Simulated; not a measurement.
# BSi2H6O2F: results and run times by method

BSi2H6O2F (SMILES F[SiH2]OBO[SiH3]) has 12 atoms, and is taken here as neutral and with spin multiplicity 1. A run at the CCSD(T)/def2-SVP level (122 basis functions) needed 22 s, on 2 threads of an Arm Neoverse V2. Every run below took under a minute.

Neighbour distances include: Si–F 1.63 Å, Si–O 1.64 to 1.67 Å, B–O 1.35 to 1.36 Å, Si–H 1.48 to 1.49 Å. Single points, computed with an electronic-structure code. Each run used 2 threads of an Arm Neoverse V2.

| Method | Basis | Energy (hartree) | Correlation energy (hartree) | Wall time | Notes |
| --- | --- | --- | --- | --- | --- |
| MP2 | def2-TZVPP (292 functions) | −856.67362 | −1.05525 | 11 s | 14 frozen orbitals |
| CCSD(T) | def2-SVP (122 functions) | −855.94695 | −0.89175 | 22 s | 14 frozen orbitals |

No ratio is drawn from the two times, since the runs differ in settings.

Another geometry was used too. Neighbour distances include: Si–F 1.61 Å, Si–O 1.60 to 1.62 Å, B–O 1.32 to 1.34 Å, Si–H 1.45 to 1.46 Å. Single point, computed with an electronic-structure code. Settings: def2-SVP (122 functions); no search from other starts. r²SCAN-D4 took 2.6 s on 2 threads of an Arm Neoverse V2. Result: energy −857.36354 hartree, HOMO–LUMO gap 7.58 eV.

The CCSD(T)/def2-SVP run was launched with `dft run input.yaml --threads 2 --pin off --max-ram 5220MiB --events-out events.jsonl --progress --plain --runs-dir runs`.

Each time is the wall time of a single run on a shared host, where other jobs can slow it. The times of the program are those of a development build of December 2026. Unless noted, its times include a search for a lower state from other starts. Results belong to these settings; their convergence is not shown here.
